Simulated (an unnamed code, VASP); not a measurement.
# Ga12As3P9: results and run times by method

The system is an interface cell of composition Ga12As3P9. A run at the HSE06 level (24 atoms, 4×4×1 k mesh) took 14 s in the unnamed code, on one NVIDIA GB200 GPU and 8 threads of an Arm Neoverse V2.

Cell: 24 atoms, edges of 4.002, 4.002 and 32.019 Å, angles of 90°. Single points with forces, populations and analysis of states, computed with the unnamed code. Settings: a 4×4×1 k mesh; no spin polarisation. Hardware for each run: one NVIDIA GB200 GPU and 8 threads of an Arm Neoverse V2.

| Method | Basis | Gap (eV) | Largest force (eV/Å) | Wall time |
| --- | --- | --- | --- | --- |
| r²SCAN | PAW, 500 eV | 1.16 | 0.027 | 2.3 s |
| HSE06 | PAW, 420 eV | 1.58 | 0.021 | 14 s |

No cost ratio is given, since the runs differ in settings.

Another structure of this composition: 24 atoms, edges of 4.002, 4.002 and 32.216 Å, angles of 90°. Single point with forces, stress and fields on a grid, run with VASP 6.6.1. Settings: plane waves to 400 eV with PAW (As, Ga_d, P); a 6×6×1 k mesh; no spin polarisation; PBEsol. Result: gap 0.91 eV, largest force 0.049 eV/Å.

The HSE06 run was launched with `dft run in.yaml --threads 8 --pin off --max-ram 118750MiB --runs-dir r --events-out ev --progress --plain --backend cuda --devices 0, --max-vram 170GiB`.

Each time is the wall time of a single run on a shared host, where other jobs can slow it. Other jobs may have used the GPU too. The times of the unnamed code are those of a development build of December 2026. Gaps lie between the cell's highest filled and lowest empty level on the k mesh. Results belong to these settings; their convergence is not shown here.
